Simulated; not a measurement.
# What PBE and MP2 cost for C10H11N3S

C10H11N3S (SMILES C[S+](C)c1ccccc1.N#C[N-]C#N) has 25 atoms, and is taken here as neutral and with spin multiplicity 1. A run at the MP2/def2-SVP level (255 basis functions) needed 11 s, on 4 threads of an Arm Neoverse V2, building on an earlier run. Every run below took under a minute.

Neighbour distances: C–S 1.79 to 1.84 Å, C–N 1.19 to 1.32 Å, C–C 1.40 to 1.41 Å, C–H 1.10 to 1.11 Å. No bond of normal length joins C8H11S and C2N3, which come within 2.45 Å. Single points, run with an electronic-structure code. Settings: no search from other starts. Hardware for each run: 4 threads of an Arm Neoverse V2.

| Method | Basis | Energy (hartree) | Correlation energy (hartree) | HOMO–LUMO gap (eV) | Dipole (D) | Wall time | Notes |
| --- | --- | --- | --- | --- | --- | --- | --- |
| PBE-D4 | def2-TZVP (506 functions) | −949.42544 | – | 2.07 | 11.96 | 16 s | started from an earlier run; also forces |
| r²SCAN-D4 | def2-TZVP (506 functions) | −949.91794 | – | 2.38 | – | 22 s | started from an earlier run |
| HF | def2-TZVP (506 functions) | −946.05420 | – | 10.22 | – | 25 s | started from an earlier run |
| B3LYP-D4 | def2-TZVP (506 functions) | −950.32002 | – | 3.61 | – | 27 s | started from an earlier run |
| PBE0 | 6-31++G** (322 functions) | −949.24675 | – | – | – | 17 s |  |
| MP2 | def2-SVP (255 functions) | −947.24540 | −1.94808 | – | – | 11 s | 18 frozen orbitals; started from an earlier run |

No ratio to PBE-D4/def2-TZVP is drawn for the higher levels, since the runs differ in settings.

The MP2/def2-SVP run was launched with `dft run in.yaml --threads 4 --pin off --events-out ev --progress --plain --max-ram 6963MiB`.

Each time is the wall time of a single run on a host shared with other jobs, which makes it rough. The program was a development build of December 2026, and later builds may differ in speed. The results hold for the settings shown, and need not be converged.
